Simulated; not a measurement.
Timings for MgSiHO2: r²SCAN, CCSD(T) and more

MgSiHO2 has 5 atoms, and is taken here with a charge of −1 and with spin multiplicity 1. A run at the CCSD(T)/def2-SVPD level (99 basis functions) finished in 17 s, on 1 thread of an AMD EPYC (Zen 3). Every run below took under a minute.

Neighbour distances: Mg–Si 2.57 Å, Si–O 1.67 Å, Mg–O 1.97 Å, Mg–H 1.76 Å. Single points, run with an electronic-structure code. Hardware for each run: 1 thread of an AMD EPYC (Zen 3).

Method   Basis                        Energy (hartree)  Correlation energy (hartree)  HOMO–LUMO gap (eV)  Wall time  Notes
PBE0     def2-TZVPD (167 functions)   −640.48874        –                             4.78                14 s       also forces
MP2      def2-TZVPPD (180 functions)  −639.89132        −0.81006                      –                   14 s       8 frozen orbitals
CCSD(T)  def2-SVPD (99 functions)     −639.30360        −0.57738                      –                   17 s       8 frozen orbitals

No ratio to PBE0/def2-TZVPD is drawn for MP2/def2-TZVPPD or CCSD(T)/def2-SVPD, since the runs differ in settings.

Another geometry was used too. Neighbour distances: Mg–Si 2.45 Å, Si–O 1.61 Å, Mg–O 1.92 Å, Mg–H 1.69 Å. Single point, run with an electronic-structure code. Settings: def2-SVPD (99 functions); no search from other starts. r²SCAN-D4 took 5.7 s on 1 thread of an AMD EPYC (Zen 3). Result: energy −640.40090 hartree.

The CCSD(T)/def2-SVPD run was launched with:
    dft run input.yaml --threads 1 --pin off --max-ram 2610MiB --events-out events.jsonl --progress --plain --runs-dir runs

Each time is the wall time of a single run on a host shared with other jobs, which makes it rough. The times of the program are those of a development build of December 2026. Unless noted, its times include a search for a lower state from other starts. Results belong to these settings; their convergence is not shown here.
